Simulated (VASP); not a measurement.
# What PBE and r²SCAN cost for Sn3C5

The system is a crystal of composition Sn3C5. A run at the r²SCAN level (8 atoms, 8×8×8 k mesh) took 7.3 min in VASP, with 1 MPI rank on an AMD EPYC (Zen 5). Every run below took under ten minutes.

Cell: 8 atoms, space group P-43m, edges of 4.724 Å, angles of 90°, 13.18 Å³ per atom. Single points with forces and stress, run with VASP 6.6.1. Settings: an 8×8×8 k mesh; no spin polarisation.

| Method | Basis | Gap (eV) | Pressure (GPa) | Largest force (eV/Å) | Wall time | Hardware | Notes |
| --- | --- | --- | --- | --- | --- | --- | --- |
| PBE | PAW (C, Sn_d), 600 eV | none | 0.0 | 0.003 | 2.4 min | 1 MPI rank, Intel Xeon |  |
| r²SCAN | PAW (C, Sn_d), 660 eV | none | −2.5 | 0.353 | 7.3 min | 1 MPI rank, AMD EPYC (Zen 5) | also fields on a grid |

No ratio is drawn from the two times, since the runs differ in hardware and settings. The time of r²SCAN includes a first step with PBE, which took 1.9 min.

Each step of the r²SCAN run was launched with `mpirun -np 1 vasp_std > vasp.out`.

Each time is the wall time of a single run on a shared host, where other jobs can slow it. Results belong to these settings; their convergence is not shown here.
